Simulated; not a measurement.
# Ti5Sn3O16: results and run times by method

The system is a periodic cell of composition Ti5Sn3O16. A run at the HSE06 level (72 atoms, 1×1×1 k mesh) finished in 5.1 min, on 7 threads of an Arm Neoverse V2. Every run below took under ten minutes.

Starting cell: 72 atoms, space group P1, edges of 9.318, 9.318 and 9.128 Å, angles of 90°, 11.01 Å³ per atom. Relaxation of the atoms and part of the cell, run with an electronic-structure code. Further output: populations. Settings: plane waves to 420 eV with PAW; a 1×1×1 shifted k mesh; no spin polarisation. PBEsol took 68 s on 7 threads of an Arm Neoverse V2. Result: relaxed volume 11.06 Å³/atom, gap 2.74 eV.

Another cell: 72 atoms, space group P1, edges of 9.340, 9.356 and 9.113 Å, angles of 90°, 11.06 Å³ per atom. Single point with forces, populations and analysis of states, computed with an electronic-structure code. Settings: plane waves to 420 eV with PAW; a 1×1×1 k mesh; no spin polarisation. HSE06 took 5.1 min on 7 threads of an Arm Neoverse V2. Result: gap 3.79 eV, largest force 0.374 eV/Å.

Times are wall-clock times, each measured once on a host shared with other jobs, which makes it rough. The times of the program are those of a development build of December 2026. Gaps are read on the k mesh, which can miss the band edges. Results belong to these settings; their convergence is not shown here.
